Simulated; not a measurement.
# Cs4 at 3 levels of theory: results, times and hardware

Cs4 has 4 atoms, and is taken here as neutral and with spin multiplicity 1. A run at the PBE0/def2-TZVPD level (128 basis functions) finished in 3.8 s, on 4 threads of an Arm Neoverse V1.

Neighbour distances: Cs–Cs 5.27 to 5.51 Å. Single points, computed with an electronic-structure code. Settings: def2-TZVPD (128 functions); core potential. Hardware for each run: 4 threads of an Arm Neoverse V1.

| Method | Energy (hartree) | HOMO–LUMO gap (eV) | Wall time | Notes |
| --- | --- | --- | --- | --- |
| PBE | −80.62765 | 0.11 | 3.1 s | no search from other starts; started from an earlier run |
| r²SCAN | −80.61967 | 0.22 | 5.5 s | no search from other starts; started from an earlier run |
| PBE0 | −80.59271 | 0.70 | 3.8 s |  |

No ratio to PBE is drawn for r²SCAN or PBE0, because of different settings or a start from an earlier run.

The PBE0 run was launched with `dft run in.yaml --threads 4 --pin off --events-out ev --progress --plain --max-ram 3916MiB`.

Times are wall-clock times, each measured once on a host shared with other jobs, which makes it rough. The program was a development build of December 2026, and later builds may differ in speed. Unless noted, its times include a search for a lower state from other starts. The results hold for the settings shown, and need not be converged.
